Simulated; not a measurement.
How long does CCSD(T) take for TlF2?

TlF2 has 3 atoms, and is taken here with a charge of −1 and with spin multiplicity 3, which need not be its ground state. A run at the CCSD(T)/def2-TZVPPD level (136 basis functions) needed 15 s, on 4 threads of an Arm Neoverse V1, building on an earlier run. Every run below took under a minute.

Neighbour distances: Tl–F 2.13 Å. Single points, run with an electronic-structure code. Settings: unrestricted; no search from other starts; core potential; started from an earlier run. Hardware for each run: 4 threads of an Arm Neoverse V1.

Method     Basis                        Energy (hartree)  Correlation energy (hartree)  Wall time  Notes
LDA        def2-TZVPD (136 functions)   −370.80183        –                             0.65 s
PBE-D4     def2-TZVPD (136 functions)   −372.16399        –                             1.3 s
r²SCAN-D4  def2-TZVPD (136 functions)   −372.30823        –                             3.2 s
HF         def2-TZVPD (136 functions)   −370.46804        –                             0.75 s
BHLYP-D4   def2-TZVPD (136 functions)   −372.09730        –                             1.8 s
HSE06-D4   def2-TZVPD (136 functions)   −372.10183        –                             1.6 s
PBE0-D4    def2-TZVPD (136 functions)   −372.11069        –                             1.6 s
MP2        def2-TZVPD (136 functions)   −371.34264        −0.87459                      1.2 s      6 frozen orbitals
RPA@PBE    def2-TZVPD (136 functions)   −371.65259        −1.25360                      2.5 s      6 frozen orbitals
CCSD(T)    def2-TZVPPD (136 functions)  −371.34567        −0.87762                      15 s       6 frozen orbitals

No ratio to PBE-D4/def2-TZVPD is drawn for the higher levels, because of different settings or a start from an earlier run. The highest filled level lies above zero in at least one run, where the extra charge is then held only by the finite basis.

The CCSD(T)/def2-TZVPPD run was launched with:
    dft run in.yaml --threads 4 --pin off --events-out ev --progress --plain --max-ram 3916MiB

Each time is the wall time of a single run on a host shared with other jobs, which makes it rough. The program was a development build of December 2026, and later builds may differ in speed. Results belong to these settings; their convergence is not shown here.
